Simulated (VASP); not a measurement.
# Na2Sc: results and run times by method

The system is a crystal of composition Na2Sc. A run at the r²SCAN level (3 atoms, 10×10×6 k mesh) needed 3.8 min in VASP, with 1 MPI rank on an Intel Xeon 6975P-C (Granite Rapids). Every run below took under five minutes.

Cell: 3 atoms, space group P-3m1, edges of 3.373, 3.373 and 5.630 Å, angles of 90°, 90° and 120°, 18.49 Å³ per atom. Single points with forces and stress, run with VASP 6.6.1. Settings: plane waves to 520 eV with PAW (Na_pv, Sc_sv); no spin polarisation. Each one ran with 1 MPI rank on an Intel Xeon 6975P-C (Granite Rapids).
- PBE (15×15×8 mesh): 2.3 min; no gap, pressure 29.8 GPa, largest force 4.004 eV/Å
- r²SCAN (10×10×6 mesh): 3.8 min; no gap, pressure 28.2 GPa, largest force 3.812 eV/Å

No ratio is drawn from the two times, since the runs differ in settings. The forces show that the atoms are well away from equilibrium. The time of r²SCAN includes a first step with PBE, which took 29 s.

Each step of the r²SCAN run was launched with `mpirun -np 1 vasp_std > vasp.out`.

Each time is the wall time of a single run on a host shared with other jobs, which makes it rough. The results hold for the settings shown, and need not be converged.
